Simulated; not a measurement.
# PtNi2 at 7 levels of theory: results, times and hardware

PtNi2 has 3 atoms, and is taken here as neutral and with spin multiplicity 3, which need not be its ground state. A run at the RPA@PBE/def2-TZVP level (130 basis functions) took 7.0 s, on 4 threads of an AMD EPYC 7B13 (Zen 3), building on an earlier run. Every run below took under five minutes.

Neighbour distances: Pt–Ni 2.36 Å, Ni–Ni 2.24 Å. Single points, computed with an electronic-structure code. Settings: def2-TZVP (130 functions); unrestricted; no search from other starts; core potential; started from an earlier run. Each one ran with 4 threads of an AMD EPYC 7B13 (Zen 3).

| Method | Energy (hartree) | Correlation energy (hartree) | Wall time | Notes |
| --- | --- | --- | --- | --- |
| PBE-D4 | −3135.61755 | – | 7.5 s |  |
| r²SCAN-D4 | −3136.03687 | – | 27 s |  |
| PBE0-D4 | −3135.50373 | – | 19 s |  |
| ωB97M-V | −3135.71491 | – | 79 s |  |
| ωB97X-V | −3135.61164 | – | 63 s |  |
| B2PLYP | −3135.36731 | – | 62 s | 10 frozen orbitals |
| RPA@PBE | −3134.08193 | −2.40288 | 7.0 s | 10 frozen orbitals |

No ratio to PBE-D4 is drawn for the higher levels, because of a start from an earlier run. ⟨S²⟩ of the unrestricted determinant reaches 2.31, against 2.00 for a pure spin state.

The RPA@PBE run was launched with `dft run in.yaml --threads 4 --pin off --events-out ev --progress --plain --max-ram 3916MiB`.

Times are wall-clock times, each measured once on a host shared with other jobs, which makes it rough. The times of the program are those of a development build of December 2026. The results hold for the settings shown, and need not be converged.
